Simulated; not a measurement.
# Timings for C2H3Se: PBE, CCSD(T) and more

C2H3Se has 6 atoms, and is taken here with a charge of −1 and with spin multiplicity 1. A run at the CCSD(T)/def2-TZVPPD level (182 basis functions) took 53 s, on 2 threads of an Intel Xeon Platinum 8259CL (Cascade Lake). Every run below took under a minute.

Neighbour distances: C–Se 1.73 to 2.17 Å, C–H 1.09 to 1.10 Å. Single points, computed with an electronic-structure code. Settings: def2-TZVPPD (182 functions). Hardware for each run: 2 threads of an Intel Xeon Platinum 8259CL (Cascade Lake).

| Method | Energy (hartree) | Correlation energy (hartree) | HOMO–LUMO gap (eV) | Wall time | Notes |
| --- | --- | --- | --- | --- | --- |
| PBE-D4 | −2479.02119 | – | – | 2.6 s |  |
| r²SCAN-D4 | −2479.41641 | – | – | 3.8 s |  |
| B3LYP-D4 | −2479.52616 | – | – | 3.2 s |  |
| PBE0-D4 | −2479.09214 | – | 3.03 | 2.8 s |  |
| ωB97M-V | −2479.29523 | – | – | 9.5 s |  |
| CCSD(T) | −2477.87207 | −0.67968 | – | 53 s | 11 frozen orbitals |

With matching settings and hardware, r²SCAN-D4 took about 1.5 times as long as PBE-D4, ωB97M-V about 3.6 times and CCSD(T) about 20 times. The highest filled level lies above zero in at least one run, where the extra charge is then held only by the finite basis.

The CCSD(T) run was launched with `dft run in.yaml --threads 2 --pin off --events-out ev --progress --plain --max-ram 4352MiB`.

Each time is the wall time of a single run on a shared host, where other jobs can slow it. The program was a development build of December 2026, and later builds may differ in speed. Unless noted, its times include a search for a lower state from other starts. The results hold for the settings shown, and need not be converged.
